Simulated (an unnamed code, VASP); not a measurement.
# Timings for CuSi64: HSE06

The system is a supercell of composition CuSi64. A run at the HSE06 level (65 atoms, 1×1×1 shifted k mesh) finished in 9.8 min in the unnamed code, on 7 threads of an Arm Neoverse V2.

Cell: 65 atoms, edges of 10.866 Å, angles of 90°, 19.74 Å³ per atom. Single point with forces, populations and analysis of states, computed with the unnamed code. Settings: plane waves to 420 eV with PAW; a 1×1×1 shifted k mesh; spin-polarised; symmetry off. HSE06 took 9.8 min on 7 threads of an Arm Neoverse V2. Result: largest force 0.083 eV/Å.

At one k point in this cell, the results of HSE06 may be off.

Another structure of this composition, at the start: 65 atoms, edges of 10.938 Å, angles of 90°, 20.13 Å³ per atom. Relaxation of the atoms, computed with VASP 6.6.1. Settings: plane waves to 300 eV with PAW (Cu, Si); a 2×2×2 k mesh; no spin polarisation; PBE. Result: no gap.

A busy host probably lengthened the run of PBE.

The HSE06 run was launched with `dft run in.yaml --threads 7 --pin off --max-ram 26600MiB --runs-dir r --events-out ev --progress --plain`.

Each time is the wall time of a single run on a shared host, where other jobs can slow it. The unnamed code was a development build of December 2026, and later builds may differ in speed. With spin, its times can include a search for a lower state. The results hold for the settings shown, and need not be converged.
